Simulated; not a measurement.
# CH6AlB2F: results and run times by method

CH6AlB2F has 11 atoms, and is taken here as neutral and with spin multiplicity 1. A run at the r²SCAN-D4/def2-SVP level (104 basis functions) took 1.7 s, on 2 threads of an Arm Neoverse V2. Every run below took under ten seconds.

Neighbour distances include: Al–F 1.66 Å, Al–C 2.36 Å, B–C 1.40 to 1.56 Å, Al–H 1.54 to 1.55 Å. Single points, run with an electronic-structure code. Each run used 2 threads of an Arm Neoverse V2.

| Method | Basis | Energy (hartree) | Wall time | Notes |
| --- | --- | --- | --- | --- |
| r²SCAN-D4 | def2-SVP (104 functions) | −433.31500 | 1.7 s | no search from other starts |
| HF | STO-3G (35 functions) | −426.62114 | 0.12 s |  |

No cost ratio is given, since the runs differ in settings.

The r²SCAN-D4/def2-SVP run was launched with `dft run input.yaml --threads 2 --pin off --max-ram 4350MiB --events-out events.jsonl --progress --plain --runs-dir runs`.

Each time is the wall time of a single run on a host shared with other jobs, which makes it rough. The program was a development build of December 2026, and later builds may differ in speed. Unless noted, its times include a search for a lower state from other starts. Results belong to these settings; their convergence is not shown here.
